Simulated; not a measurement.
# CH3F2InO: results and run times by method

CH3F2InO has 8 atoms, and is taken here with a charge of +1 and with spin multiplicity 2. A run at the CCSD(T)/def2-TZVPP level (216 basis functions) finished in 13 s, on one NVIDIA H100 GPU and 2 threads of an AMD EPYC 7R13 (Zen 3). Every run below took under a minute.

Neighbour distances include: In–F 1.93 to 1.98 Å, In–C 2.17 Å, C–O 1.39 Å, O–H 0.97 Å. Single points, run with an electronic-structure code. Settings: unrestricted; core potential.

| Method | Basis | Energy (hartree) | Correlation energy (hartree) | Wall time | Hardware | Notes |
| --- | --- | --- | --- | --- | --- | --- |
| PBE-D4 | def2-TZVPP (216 functions) | −504.47150 | – | 7.5 s | 2 threads, AMD EPYC 7R13 (Zen 3) |  |
| r²SCAN-D4 | def2-TZVPP (216 functions) | −504.70810 | – | 15 s | 2 threads, AMD EPYC 7R13 (Zen 3) |  |
| B3LYP-D4 | def2-TZVPP (216 functions) | −504.84458 | – | 7.0 s | 2 threads, AMD EPYC 7R13 (Zen 3) |  |
| PBE0-D4 | def2-TZVPP (216 functions) | −504.45310 | – | 7.5 s | 2 threads, AMD EPYC 7R13 (Zen 3) |  |
| ωB97M-V | def2-TZVPP (216 functions) | −504.62334 | – | 20 s | 2 threads, AMD EPYC 7R13 (Zen 3) |  |
| B2PLYP | def2-TZVPP (216 functions) | −504.36583 | – | 15 s | 2 threads, AMD EPYC 7R13 (Zen 3) | 8 frozen orbitals |
| MP2 | def2-QZVPP (400 functions) | −503.83309 | −1.42821 | 14 s | 1 × NVIDIA H100 + 2 threads, AMD EPYC 7R13 (Zen 3) | 8 frozen orbitals |
| CCSD(T) | def2-TZVPP (216 functions) | −503.60335 | −1.21611 | 13 s | 1 × NVIDIA H100 + 2 threads, AMD EPYC 7R13 (Zen 3) | 8 frozen orbitals |

No ratio to PBE-D4/def2-TZVPP is drawn for the higher levels, because of different hardware or settings or searches for a lower state.

The CCSD(T)/def2-TZVPP run was launched with `dft run in.yaml --threads 2 --pin off --events-out ev --progress --plain --max-ram 32768MiB --backend cuda --devices 0, --max-vram 18GiB`.

Times are wall-clock times, each measured once on a shared host, where other jobs can slow it. Other jobs may have used the GPU too. The times of the program are those of a development build of December 2026. Unless noted, its times include a search for a lower state from other starts. Results belong to these settings; their convergence is not shown here.
